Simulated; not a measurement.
The cost of calculations on Mo24S47F

The system is a supercell of composition Mo24S47F with a charge of +1 per cell. A run at the HSE06 level (72 atoms, 1×1×1 shifted k mesh) took 29 s, on one NVIDIA H100 GPU and 4 threads of an AMD EPYC 7R13 (Zen 3), building on an earlier run. Every run below took under a minute.

Cell: 72 atoms, edges of 10.816, 10.816 and 12.083 Å, angles of 90°, 90° and 120°, 17.00 Å³ per atom. Single points with forces, computed with an electronic-structure code. Settings: no spin polarisation. Hardware for each run: one NVIDIA H100 GPU and 4 threads of an AMD EPYC 7R13 (Zen 3).

Method  Basis                         k mesh         Gap (eV)  Largest force (eV/Å)  Wall time  Notes
PBE     PAW (an earlier set), 420 eV  2×2×2 shifted  0.89      0.065                 15 s       started from an earlier run; also populations and analysis of states
r²SCAN  PAW (an earlier set), 500 eV  1×1×1 shifted  1.41      0.234                 7.6 s
HSE06   PAW (an earlier set), 420 eV  1×1×1 shifted  1.95      0.561                 29 s       started from an earlier run; also populations and analysis of states

No ratio to PBE is drawn for r²SCAN or HSE06, since the runs differ in settings.

Each time is the wall time of a single run on a host shared with other jobs, which makes it rough. Other jobs may have used the GPU too. The program was a development build of December 2026, and later builds may differ in speed. Gaps lie between the cell's highest filled and lowest empty level on the k mesh. Results belong to these settings; their convergence is not shown here.
